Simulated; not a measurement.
How long does CCSDT(Q) take for TiCl?

TiCl has 2 atoms, and is taken here with a charge of +1 and with spin multiplicity 3, which need not be its ground state. A run at the CCSDT(Q)/def2-TZVPP level (106 basis functions) took 55 s, on one NVIDIA H100 GPU and 2 threads of an AMD EPYC 7R13 (Zen 3). Every run below took under five minutes.

Neighbour distances: Ti–Cl 2.13 Å. Single points, run with an electronic-structure code. Settings: unrestricted.

Method    Basis                       Energy (hartree)  Correlation energy (hartree)  Wall time  Hardware                                            Notes
PBE       def2-TZVPP (106 functions)  −1308.99483       –                             15 s       1 × NVIDIA H100 + 2 threads, AMD EPYC 7R13 (Zen 3)
r²SCAN    def2-TZVPP (106 functions)  −1309.34926       –                             57 s       1 × NVIDIA H100 + 2 threads, AMD EPYC 7R13 (Zen 3)  also forces
HF        def2-TZVPP (106 functions)  −1307.76205       –                             18 s       1 thread, AMD EPYC 7R13 (Zen 3)
B3LYP     def2-TZVPP (106 functions)  −1309.44037       –                             25 s       1 × NVIDIA H100 + 2 threads, AMD EPYC 7R13 (Zen 3)
HSE06     def2-TZVPP (106 functions)  −1309.04558       –                             11 s       1 × NVIDIA H100 + 2 threads, AMD EPYC 7R13 (Zen 3)
PBE0      def2-TZVPP (106 functions)  −1309.06118       –                             21 s       1 × NVIDIA H100 + 2 threads, AMD EPYC 7R13 (Zen 3)  also forces
B2PLYP    def2-TZVPP (106 functions)  −1309.03613       –                             27 s       1 × NVIDIA H100 + 2 threads, AMD EPYC 7R13 (Zen 3)  14 frozen orbitals
RPA@PBE   def2-TZVPP (106 functions)  −1308.14228       −0.44878                      20 s       1 × NVIDIA H100 + 2 threads, AMD EPYC 7R13 (Zen 3)  14 frozen orbitals
CCSD(T)   def2-TZVPP (106 functions)  −1308.01701       −0.25494                      45 s       1 × NVIDIA H100 + 2 threads, AMD EPYC 7R13 (Zen 3)  14 frozen orbitals
CCSD(T)   def2-QZVPP (163 functions)  −1308.06860       −0.27725                      61 s       1 × NVIDIA H100 + 2 threads, AMD EPYC 7R13 (Zen 3)  14 frozen orbitals
CCSDT(Q)  def2-TZVPP (106 functions)  −1308.01879       −0.25672                      55 s       1 × NVIDIA H100 + 2 threads, AMD EPYC 7R13 (Zen 3)  14 frozen orbitals

No ratio to PBE/def2-TZVPP is drawn for the higher levels, because of different settings or searches for a lower state. CCSDT(Q)/def2-TZVPP lies 1.78 millihartree below CCSD(T)/def2-TZVPP.

Another geometry was used too. Neighbour distances: Ti–Cl 2.21 Å. Single points, computed with an electronic-structure code. Settings: unrestricted. Each run used 1 thread of an Arm Neoverse V2.

Method  Basis                     Energy (hartree)  Correlation energy (hartree)  Wall time  Notes
PBE     def2-SVP (49 functions)   −1308.72057       –                             31 s
MP2     def2-SVPD (61 functions)  −1307.67489       −0.16844                      6.5 s      14 frozen orbitals; density fitting

No cost ratio is given, since the runs differ in settings.

The CCSDT(Q)/def2-TZVPP run was launched with:
    dft run in.yaml --threads 2 --pin off --events-out ev --progress --plain --max-ram 24576MiB --backend cuda --devices 0, --max-vram 18GiB

Times are wall-clock times, each measured once on a shared host, where other jobs can slow it. Other jobs may have used the GPU too. The program was a development build of December 2026, and later builds may differ in speed. Unless noted, its times include a search for a lower state from other starts. Results belong to these settings; their convergence is not shown here.
